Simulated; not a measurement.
# What PBEsol and HSE06 cost for B31SiN32

The system is a supercell of composition B31SiN32. A run at the HSE06 level (64 atoms, 1×1×1 shifted k mesh) finished in 7.7 s, on one NVIDIA GB200 GPU and 8 threads of an Arm Neoverse V2.

Cell: 64 atoms, edges of 7.212 Å, angles of 90°, 5.86 Å³ per atom. Single point with forces, populations and analysis of states, computed with an electronic-structure code. Settings: plane waves to 420 eV with PAW; a 1×1×1 shifted k mesh; spin-polarised; symmetry off. HSE06 took 7.7 s on one NVIDIA GB200 GPU and 8 threads of an Arm Neoverse V2. Result: gap 1.00 eV, largest force 0.343 eV/Å, net moment 1.00 μB.

At one k point in this cell, the results of HSE06 may be off.

Starting cell: 64 atoms, edges of 7.212 Å, angles of 90°, 5.86 Å³ per atom. Its atoms' positions may differ from those above. Relaxation of the atoms, run with an electronic-structure code. Further output: populations. Settings: plane waves to 420 eV with PAW; a 1×1×1 shifted k mesh; spin-polarised; symmetry off. PBEsol took 4.0 s on one NVIDIA GB200 GPU and 8 threads of an Arm Neoverse V2. Result: gap 0.34 eV, net moment 1.00 μB.

The HSE06 run was launched with `dft run in.yaml --threads 8 --pin off --max-ram 118750MiB --runs-dir r --events-out ev --progress --plain --backend cuda --devices 0, --max-vram 170GiB`.

Times are wall-clock times, each measured once on a shared host, where other jobs can slow it. Other jobs may have used the GPU too. The program was a development build of December 2026, and later builds may differ in speed. With spin, its times can include a search for a lower state. Gaps lie between the cell's highest filled and lowest empty level on the k mesh. The 1×1×1 mesh is coarse, and a denser one would cost more. Results belong to these settings; their convergence is not shown here.
